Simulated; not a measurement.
# CH3F6Ge2N at 3 levels of theory: results, times and hardware

CH3F6Ge2N has 13 atoms, and is taken here with a charge of +1 and with spin multiplicity 2. A run at the PBE0-D4/def2-TZVP level (362 basis functions) finished in 15 s, on one NVIDIA H100 GPU and 2 threads of an AMD EPYC 7R13 (Zen 3). Every run below took under a minute.

Neighbour distances: Ge–F 1.73 Å, Ge–N 1.81 to 1.82 Å, C–N 1.48 Å, C–H 1.11 Å. Single points, run with an electronic-structure code. Settings: def2-TZVP (362 functions); unrestricted; no search from other starts. Hardware for each run: one NVIDIA H100 GPU and 2 threads of an AMD EPYC 7R13 (Zen 3).
- PBE-D4 (started from an earlier run): 9.5 s; energy −4846.62167 hartree
- PBE0-D4: 15 s; energy −4846.71220 hartree
- ωB97X-V (started from an earlier run): 11 s; energy −4847.29755 hartree

No ratio to PBE-D4 is drawn for PBE0-D4 or ωB97X-V, because of different settings or a start from an earlier run. A busy host probably lengthened the runs of PBE-D4 and PBE0-D4.

The PBE0-D4 run was launched with `dft run in.yaml --threads 2 --pin off --events-out ev --progress --plain --max-ram 32768MiB --backend cuda --devices 0, --max-vram 18GiB`.

Each time is the wall time of a single run on a host shared with other jobs, which makes it rough. Other jobs may have used the GPU too. The program was a development build of December 2026, and later builds may differ in speed. The results hold for the settings shown, and need not be converged.
